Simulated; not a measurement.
# What HF and PBE0 cost for CH4Cl2GeO

CH4Cl2GeO has 9 atoms, and is taken here as neutral and with spin multiplicity 1. A geometry optimisation at the PBE0-D4/def2-SVP level (116 basis functions) finished in 45 s, on 2 threads of an Arm Neoverse V1. Every run below took under a minute.

Neighbour distances at the start include: Ge–Cl 2.22 Å, Ge–O 1.77 Å, Ge–C 1.96 Å, O–H 1.01 Å. Geometry optimisation, run with an electronic-structure code. Settings: def2-SVP (116 functions). PBE0-D4 took 45 s on 2 threads of an Arm Neoverse V1. Result: energy −3111.95025 hartree, dipole 1.42 D.

Neighbour distances at the start include: Ge–Cl 2.22 Å, Ge–O 1.77 Å, Ge–C 1.96 Å, O–H 1.01 Å. Geometry optimisation, run with an electronic-structure code. Settings: def2-SVP (116 functions). HF took 33 s on 2 threads of an Arm Neoverse V2. Result: energy −3108.92008 hartree, dipole 1.49 D.

The PBE0-D4 run was launched with `dft run input.yaml --threads 2 --pin off --max-ram 3072MiB --backend cpu --events-out ev --progress --plain --runs-dir out`.

Times are wall-clock times, each measured once on a shared host, where other jobs can slow it. The times of the program are those of a development build of December 2026. Unless noted, its times include a search for a lower state from other starts. The results hold for the settings shown, and need not be converged.
